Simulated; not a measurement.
# Timings for AlBH4OF: PBE, CCSD(T) and more

AlBH4OF has 8 atoms, and is taken here with a charge of +1 and with spin multiplicity 1. A run at the CCSD(T)/def2-TZVPP level (191 basis functions) finished in 42 s, on 2 threads of an Arm Neoverse V2.

Neighbour distances include: Al–F 1.60 Å, Al–O 1.77 Å, Al–B 1.96 Å, B–O 1.58 Å. Single points, run with an electronic-structure code. Settings: def2-TZVPP (191 functions). Each one ran with 2 threads of an Arm Neoverse V2.

| Method | Energy (hartree) | Correlation energy (hartree) | HOMO–LUMO gap (eV) | Wall time | Notes |
| --- | --- | --- | --- | --- | --- |
| PBE-D4 | −444.30919 | – | – | 1.8 s |  |
| r²SCAN-D4 | −444.54815 | – | – | 3.6 s |  |
| B3LYP-D4 | −444.70071 | – | – | 2.8 s |  |
| PBE0-D4 | −444.34094 | – | 7.97 | 2.5 s |  |
| ωB97M-V | −444.58528 | – | – | 8.0 s |  |
| CCSD(T) | −443.88813 | −0.72100 | – | 42 s | 8 frozen orbitals |

On like hardware and at like settings, r²SCAN-D4 took about 2.0 times as long as PBE-D4, ωB97M-V about 4.6 times and CCSD(T) about 24 times.

The CCSD(T) run was launched with `dft run in.yaml --threads 2 --pin off --events-out ev --progress --plain --max-ram 4352MiB`.

Each time is the wall time of a single run on a shared host, where other jobs can slow it. The times of the program are those of a development build of December 2026. Unless noted, its times include a search for a lower state from other starts. Results belong to these settings; their convergence is not shown here.
